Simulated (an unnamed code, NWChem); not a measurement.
# Timings for SiH3SO: PBE and B3LYP

SiH3SO has 6 atoms, and is taken here with a charge of +1 and with spin multiplicity 1. A run at the B3LYP/6-311++G(2d,2p) level (127 basis functions) finished in 44 s in NWChem, on 1 thread of an Intel Xeon Platinum 8488C (Sapphire Rapids).

Neighbour distances: Si–S 2.11 Å, Si–O 1.64 Å, Si–H 1.48 to 1.49 Å, O–H 0.96 Å. Single point, run with NWChem 7.3.0. Settings: 6-311++G(2d,2p) (127 functions). B3LYP took 44 s on 1 thread of an Intel Xeon Platinum 8488C (Sapphire Rapids). Result: energy −764.42937 hartree.

Neighbour distances at the start: Si–S 2.03 Å, Si–O 1.57 Å, Si–H 1.42 to 1.47 Å, O–H 0.96 Å. Geometry optimisation, run with the unnamed code. Settings: def2-SVP (65 functions), PBE-D4. Result: energy −763.80312 hartree.

The B3LYP/6-311++G(2d,2p) run was launched with `nwchem h3ossi.nw > h3ossi.out`.

Each time is the wall time of a single run on a host shared with other jobs, which makes it rough. Results belong to these settings; their convergence is not shown here.
